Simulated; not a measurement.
# Timings for C4H10AlClO: MP2 and CCSD(T)

C4H10AlClO (SMILES C=[C](Cl)[AlH2-][O+](C)C) has 17 atoms, and is taken here as neutral and with spin multiplicity 1. A run at the CCSD(T)/def2-SVP level (156 basis functions) finished in 34 s, on 4 threads of an Arm Neoverse V1.

Neighbour distances include: C–Cl 1.80 Å, Al–O 2.01 Å, Al–C 1.99 Å, C–O 1.43 to 1.44 Å. Single points, computed with an electronic-structure code. Each one ran with 4 threads of an Arm Neoverse V1.

| Method | Basis | Energy (hartree) | Correlation energy (hartree) | Wall time | Notes |
| --- | --- | --- | --- | --- | --- |
| MP2 | def2-TZVPP (379 functions) | −934.85577 | −1.19643 | 12 s | 15 frozen orbitals |
| CCSD(T) | def2-SVP (156 functions) | −934.21581 | −1.06047 | 34 s | 15 frozen orbitals |

No cost ratio is given, since the runs differ in settings.

The CCSD(T)/def2-SVP run was launched with `dft run input.yaml --threads 4 --pin off --max-ram 7830MiB --events-out events.jsonl --progress --plain --runs-dir runs`.

Times are wall-clock times, each measured once on a host shared with other jobs, which makes it rough. The program was a development build of December 2026, and later builds may differ in speed. Unless noted, its times include a search for a lower state from other starts. The results hold for the settings shown, and need not be converged.
